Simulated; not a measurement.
# How long does HSE06 take for Zn62SnS64?

The system is a supercell of composition Zn62SnS64. A run at the HSE06 level (127 atoms, 1×1×1 shifted k mesh) took 87 s, on one NVIDIA H100 GPU and 4 threads of an AMD EPYC 7R13 (Zen 3).

Cell: 127 atoms, edges of 15.397 Å, angles of 60°, 20.32 Å³ per atom. Single points with forces, run with an electronic-structure code. Settings: a 1×1×1 shifted k mesh; no spin polarisation. Hardware for each run: one NVIDIA H100 GPU and 4 threads of an AMD EPYC 7R13 (Zen 3).

| Method | Basis | Gap (eV) | Largest force (eV/Å) | Wall time |
| --- | --- | --- | --- | --- |
| r²SCAN | PAW (an earlier set), 500 eV | 0.83 | 0.228 | 4.9 s |
| HSE06 | PAW (an earlier set), 420 eV | 1.45 | 0.452 | 87 s |

No ratio is drawn from the two times, since the runs differ in settings.

Each time is the wall time of a single run on a host shared with other jobs, which makes it rough. Other jobs may have used the GPU too. The times of the program are those of a development build of December 2026. Gaps lie between the cell's highest filled and lowest empty level on the k mesh. The results hold for the settings shown, and need not be converged.
